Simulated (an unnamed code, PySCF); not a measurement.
# How long does CCSD(T) take for C3H2N4?

C3H2N4 (SMILES N#Cc1c[nH]nn1) has 9 atoms, and is taken here as neutral and with spin multiplicity 1. A run at the CCSD(T)/def2-SVP level (108 basis functions) needed 35 s in the unnamed code, on 2 threads of an Intel Xeon at 2.5 GHz (Skylake/Cascade Lake).

Neighbour distances include: N–N 1.26 to 1.33 Å, C–N 1.15 to 1.36 Å, C–C 1.39 to 1.41 Å, N–H 1.01 Å. NMR calculations, run with PySCF 2.14.0 (with in-house routines). Settings: density fitting. Each run used 1 thread of an Arm Neoverse V2.

| Method | Basis | Mean C shielding (ppm) | Mean H shielding (ppm) | HOMO–LUMO gap (eV) | Notes |
| --- | --- | --- | --- | --- | --- |
| OLYP | 6-31G* (102 functions) | 83.4 | 23.67 | 4.86 |  |
| PBE0 | pcSseg-1 (129 functions) | 60.3 | 22.04 | 7.11 | also field gradients |
| mPW1PW91 | aug-pcSseg-1 (200 functions) | 57.9 | 21.91 | 7.04 | also field gradients |

No ratio to OLYP/6-31G* is drawn for PBE0/pcSseg-1 or mPW1PW91/aug-pcSseg-1, since the runs differ in settings.

Another geometry was used too. Neighbour distances include: N–N 1.28 to 1.33 Å, C–N 1.16 to 1.37 Å, C–C 1.38 to 1.42 Å, N–H 1.01 Å. Single points, run with the unnamed code. Hardware for each run: 2 threads of an Intel Xeon at 2.5 GHz (Skylake/Cascade Lake).

| Method | Basis | Energy (hartree) | Correlation energy (hartree) | Wall time | Notes |
| --- | --- | --- | --- | --- | --- |
| MP2 | def2-TZVPP (245 functions) | −333.86642 | −1.24356 | 24 s | 7 frozen orbitals |
| CCSD(T) | def2-SVP (108 functions) | −333.31710 | −1.08106 | 35 s | 7 frozen orbitals |

No ratio is drawn from the two times, since the runs differ in settings.

Another geometry was used too. Neighbour distances include: N–N 1.27 to 1.33 Å, C–N 1.15 to 1.36 Å, C–C 1.39 to 1.41 Å, N–H 1.01 Å. Single point, computed with the unnamed code. Settings: def2-SVP (108 functions); no search from other starts. r²SCAN-D4 took 3.9 s on 2 threads of an Intel Xeon at 2.5 GHz (Skylake/Cascade Lake). Result: energy −334.03190 hartree, HOMO–LUMO gap 5.07 eV.

The CCSD(T)/def2-SVP run was launched with `dft run input.yaml --threads 2 --pin off --max-ram 5220MiB --events-out events.jsonl --progress --plain --runs-dir runs`.

Times are wall-clock times, each measured once on a host shared with other jobs, which makes it rough. The times of the unnamed code are those of a development build of December 2026. Unless noted, its times include a search for a lower state from other starts. Results belong to these settings; their convergence is not shown here.
